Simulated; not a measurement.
# How long does r²SCAN take for W2MnB2?

The system is a crystal of composition W2MnB2. A run at the r²SCAN level (10 atoms, 5×5×8 k mesh) took 14 s, on 4 threads of an Intel Xeon Platinum 8259CL (Cascade Lake). Every run below took under five minutes.

Cell: 10 atoms, space group P4/mbm, edges of 5.786, 5.786 and 3.160 Å, angles of 90°, 10.58 Å³ per atom. Single points with forces and stress, run with an electronic-structure code. Settings: no spin polarisation.

| Method | Basis | k mesh | Gap (eV) | Pressure (GPa) | Largest force (eV/Å) | Wall time | Hardware |
| --- | --- | --- | --- | --- | --- | --- | --- |
| PBE | PAW, 420 eV | 6×6×12 | none | −1.3 | 0.568 | 60 s | 2 threads, Intel Xeon at 2.5 GHz (Skylake/Cascade Lake) |
| r²SCAN | PAW (an earlier set), 500 eV | 5×5×8 | none | −6.5 | 0.568 | 14 s | 4 threads, Intel Xeon Platinum 8259CL (Cascade Lake) |

No ratio is drawn from the two times, since the runs differ in hardware and settings. The forces show that the atoms are well away from equilibrium.

The r²SCAN run was launched with `dft run input.yaml --threads 4 --pin off --max-ram 10240MiB --backend cpu --events-out ev --progress --plain --runs-dir out`.

Times are wall-clock times, each measured once on a shared host, where other jobs can slow it. The program was a development build of December 2026, and later builds may differ in speed. Results belong to these settings; their convergence is not shown here.
